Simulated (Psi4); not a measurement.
# C2H4P at 7 levels of theory: results, times and hardware

C2H4P has 7 atoms, and is taken here as neutral and with spin multiplicity 2. A run at the MP2/aug-cc-pVDZ level (109 basis functions) finished in 11 s in Psi4, on 1 thread of an Intel Xeon 6975P-C (Granite Rapids). Every run below took under five minutes.

Neighbour distances: C–P 1.78 Å, C–C 1.33 Å, P–H 1.38 Å, C–H 1.07 Å. Single points, computed with Psi4 1.11. Settings: aug-cc-pVDZ (109 functions); unrestricted.

| Method | Energy (hartree) | Correlation energy (hartree) | Dipole (D) | Wall time | Hardware | Notes |
| --- | --- | --- | --- | --- | --- | --- |
| M06-L | −419.76858 | – | 2.33 | 2.4 min | 1 thread, Intel Xeon Platinum 8259CL (Cascade Lake) |  |
| HF | −418.60336 | – | 2.69 | 13 s | 1 thread, Intel Xeon 6975P-C (Granite Rapids) | also forces |
| M06-2X | −419.71178 | – | 2.49 | 90 s | 1 thread, AMD EPYC 9R45 (Zen 5) |  |
| PBE0 | −419.55083 | – | 2.45 | 74 s | 1 thread, Intel Xeon Platinum 8259CL (Cascade Lake) |  |
| ωB97M-V | −419.70551 | – | 2.51 | 2.8 min | 1 thread, Intel Xeon 6975P-C (Granite Rapids) |  |
| B2PLYP | −419.54886 | – | – | 36 s | 1 thread, Intel Xeon 6975P-C (Granite Rapids) | 7 frozen orbitals; density fitting for correlation |
| MP2 | −419.00414 | −0.40077 | – | 11 s | 1 thread, Intel Xeon 6975P-C (Granite Rapids) | 7 frozen orbitals |

No ratio to M06-L is drawn for the higher levels, since the runs differ in hardware or settings.

The MP2 run was launched with `psi4 -i input.inp -o input.out -n 1`.

Each time is the wall time of a single run on a shared host, where other jobs can slow it. Results belong to these settings; their convergence is not shown here.
